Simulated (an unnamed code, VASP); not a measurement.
HfCo2Ga: results and run times by method

The system is a crystal of composition HfCo2Ga. A relaxation of cell and atoms at the r²SCAN level (4 atoms, 14×14×14 k mesh) needed 6.5 min in the unnamed code, on 1 thread of an Intel Xeon Platinum 8259CL (Cascade Lake).

Starting cell: 4 atoms, space group Fm-3m, edges of 4.268 Å, angles of 60°, 13.74 Å³ per atom. Relaxation of cell and atoms, run with the unnamed code. Further output: populations. Settings: plane waves to 500 eV with PAW; a 14×14×14 k mesh; spin-polarised. r²SCAN took 6.5 min on 1 thread of an Intel Xeon Platinum 8259CL (Cascade Lake). Result: relaxed volume 13.42 Å³/atom, no gap, net moment 1.03 μB.

The cell is the same as at the start above. Single point with populations and fields on a grid, run with VASP 6.6.1. Settings: plane waves to 600 eV with PAW (Co, Ga_d, Hf_pv); a 6×6×6 k mesh; spin-polarised. PBE result: no gap, pressure −0.8 GPa, net moment 1.03 μB.

The r²SCAN run was launched with:
    dft run input.yaml --threads 1 --pin off --max-ram 2560MiB --backend cpu --events-out ev --progress --plain --runs-dir out

Each time is the wall time of a single run on a host shared with other jobs, which makes it rough. The times of the unnamed code are those of a development build of December 2026. With spin, its times can include a search for a lower state. Some runs may not have reached the lowest state. The results hold for the settings shown, and need not be converged.
